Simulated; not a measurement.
# C4H6FN2: results and run times by method

C4H6FN2 (SMILES FCc1[nH]cc[nH+]1) has 13 atoms, and is taken here with a charge of +1 and with spin multiplicity 1. A run at the CCSD(T)/def2-SVP level (128 basis functions) finished in 26 s, on 2 threads of an Intel Xeon at 2.7 GHz. Every run below took under a minute.

Neighbour distances include: C–F 1.36 Å, C–N 1.33 to 1.38 Å, C–C 1.36 to 1.50 Å, N–H 1.02 Å. Single points, run with an electronic-structure code. Each one ran with 2 threads of an Intel Xeon at 2.7 GHz.

| Method | Basis | Energy (hartree) | Correlation energy (hartree) | Wall time | Notes |
| --- | --- | --- | --- | --- | --- |
| MP2 | def2-TZVPP (301 functions) | −364.50389 | −1.27524 | 11 s | 7 frozen orbitals |
| CCSD(T) | def2-SVP (128 functions) | −363.91404 | −1.10485 | 26 s | 7 frozen orbitals |

No ratio is drawn from the two times, since the runs differ in settings.

Another geometry was used too. Neighbour distances include: C–F 1.36 Å, C–N 1.33 to 1.37 Å, C–C 1.36 to 1.49 Å, N–H 1.01 Å. Single point, run with an electronic-structure code. Settings: def2-SVP (128 functions); no search from other starts. r²SCAN-D4 took 2.4 s on 2 threads of an Intel Xeon at 2.7 GHz. Result: energy −364.67940 hartree.

The CCSD(T)/def2-SVP run was launched with `dft run input.yaml --threads 2 --pin off --max-ram 4350MiB --events-out events.jsonl --progress --plain --runs-dir runs`.

Times are wall-clock times, each measured once on a host shared with other jobs, which makes it rough. The times of the program are those of a development build of December 2026. Unless noted, its times include a search for a lower state from other starts. Results belong to these settings; their convergence is not shown here.
